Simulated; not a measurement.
# The cost of calculations on InSiNH6

InSiNH6 (SMILES [SiH3][NH][InH2]) has 9 atoms, and is taken here as neutral and with spin multiplicity 1. A run at the CCSD(T)/def2-TZVP level (154 basis functions) took 38 s, on 2 threads of an Arm Neoverse V2. Every run below took under a minute.

Neighbour distances include: In–N 2.05 Å, Si–N 1.73 Å, In–H 1.72 Å, Si–H 1.50 Å. Single points, computed with an electronic-structure code. Settings: core potential. Hardware for each run: 2 threads of an Arm Neoverse V2.
- PBE0 (def2-TZVPD, 190 functions; also forces): 6.0 s; energy −537.82805 hartree, HOMO–LUMO gap 5.74 eV, dipole 1.49 D
- CCSD(T) (def2-TZVP, 154 functions; 10 frozen orbitals): 38 s; energy −536.79990 hartree, correlation energy −0.67385 hartree

No cost ratio is given, since the runs differ in settings.

Another geometry was used too. Neighbour distances include: In–N 2.03 Å, Si–N 1.73 Å, In–H 1.71 to 1.72 Å, Si–H 1.47 to 1.48 Å. Single point, run with an electronic-structure code. Settings: def2-SVP (88 functions); no search from other starts; core potential. r²SCAN-D4 took 1.8 s on 2 threads of an Arm Neoverse V2. Result: energy −537.84624 hartree, HOMO–LUMO gap 4.38 eV.

The CCSD(T)/def2-TZVP run was launched with `dft run input.yaml --threads 2 --pin off --max-ram 4350MiB --events-out events.jsonl --progress --plain --runs-dir runs`.

Each time is the wall time of a single run on a host shared with other jobs, which makes it rough. The program was a development build of December 2026, and later builds may differ in speed. Unless noted, its times include a search for a lower state from other starts. Results belong to these settings; their convergence is not shown here.
